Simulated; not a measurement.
# The cost of calculations on Cs7GaPb8Br24

The system is a supercell of composition Cs7GaPb8Br24. A run at the HSE06 level (40 atoms, 1×1×1 shifted k mesh) finished in 23 s, on one NVIDIA GB300 GPU and 8 threads of an Arm Neoverse V2. Every run below took under a minute.

Cell: 40 atoms, edges of 11.763 Å, angles of 90°, 40.69 Å³ per atom. Single point with forces, populations and analysis of states, computed with an electronic-structure code. Settings: plane waves to 420 eV with PAW; a 1×1×1 shifted k mesh; no spin polarisation; symmetry off. HSE06 took 23 s on one NVIDIA GB300 GPU and 8 threads of an Arm Neoverse V2. Result: gap 3.89 eV, largest force 0.216 eV/Å.

Starting cell: 40 atoms, edges of 11.763 Å, angles of 90°, 40.69 Å³ per atom. Its atoms' positions may differ from those above. Relaxation of the atoms, computed with an electronic-structure code. Further output: populations. Settings: plane waves to 420 eV with PAW; a 1×1×1 shifted k mesh; no spin polarisation; symmetry off. PBEsol took 33 s on one NVIDIA GB300 GPU and 8 threads of an Arm Neoverse V2. Result: gap 3.02 eV.

The HSE06 run was launched with `dft run in.yaml --threads 8 --pin off --max-ram 118750MiB --runs-dir r --events-out ev --progress --plain --backend cuda --devices 0,`.

Each time is the wall time of a single run on a host shared with other jobs, which makes it rough. Other jobs may have used the GPU too. The program was a development build of December 2026, and later builds may differ in speed. Gaps lie between the cell's highest filled and lowest empty level on the k mesh. The results hold for the settings shown, and need not be converged.
